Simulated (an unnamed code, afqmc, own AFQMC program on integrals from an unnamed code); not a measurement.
# Timings for PtN2: PBE, CCSD(T) and more

PtN2 has 3 atoms, and is taken here as neutral and with spin multiplicity 3, which need not be its ground state. A run at the CCSD(T)/def2-QZVPP level (202 basis functions) finished in 54 s in the unnamed code, on one NVIDIA H100 GPU and 1 thread of an AMD EPYC 7R13 (Zen 3).

Neighbour distances: Pt–N 2.09 Å, N–N 1.10 Å. The geometry need not be a minimum. Single points, computed with the unnamed code. Settings: unrestricted; core potential.

| Method | Basis | Energy (hartree) | Correlation energy (hartree) | Wall time | Hardware | Notes |
| --- | --- | --- | --- | --- | --- | --- |
| PBE | def2-TZVP (102 functions) | −228.76898 | – | 16 s | 1 thread, AMD EPYC 7R13 (Zen 3) |  |
| r²SCAN | def2-TZVP (102 functions) | −228.83382 | – | 44 s | 1 thread, AMD EPYC 7R13 (Zen 3) |  |
| B3LYP | def2-TZVP (102 functions) | −228.88608 | – | 7.0 s | 1 thread, AMD EPYC 7R13 (Zen 3) |  |
| PBE0 | def2-TZVP (102 functions) | −228.70816 | – | 7.5 s | 1 thread, AMD EPYC 7R13 (Zen 3) |  |
| ωB97M-V | def2-TZVP (102 functions) | −228.72325 | – | 35 s | 1 thread, AMD EPYC 7R13 (Zen 3) |  |
| B2PLYP | def2-TZVP (102 functions) | −228.53617 | – | 13 s | 1 thread, AMD EPYC 7R13 (Zen 3) | 6 frozen orbitals |
| CCSD(T) | def2-TZVPP (118 functions) | −228.07572 | −0.70853 | 15 s | 1 × NVIDIA H100 + 1 thread, AMD EPYC 7R13 (Zen 3) | 6 frozen orbitals |
| CCSD(T) | def2-QZVPP (202 functions) | −228.12554 | −0.75295 | 54 s | 1 × NVIDIA H100 + 1 thread, AMD EPYC 7R13 (Zen 3) | 6 frozen orbitals |
| CCSDT(Q) | def2-SVP (60 functions) | −227.76698 | −0.54471 | 31 s | 1 × NVIDIA H100 + 1 thread, AMD EPYC 7R13 (Zen 3) | 6 frozen orbitals |

No ratio to PBE/def2-TZVP is drawn for the higher levels, because of different hardware or settings or searches for a lower state.

The geometry is the same as above. Single point, computed with afqmc (an in-house AFQMC program). Settings: def2-SVP (60 functions); unrestricted; 20 correlated electrons; integrals made beforehand. AFQMC/CISD (phaseless, with the CISD trial state; statistical error 0.22 millihartree) result: energy −227.76588 hartree.

The CCSD(T)/def2-QZVPP run was launched with `dft run in.yaml --threads 1 --pin off --events-out ev --progress --plain --max-ram 16896MiB --backend cuda --devices 0, --max-vram 18GiB`.

Times are wall-clock times, each measured once on a shared host, where other jobs can slow it. Other jobs may have used the GPU too. The unnamed code was a development build of December 2026, and later builds may differ in speed. Unless noted, its times include a search for a lower state from other starts. The results hold for the settings shown, and need not be converged.
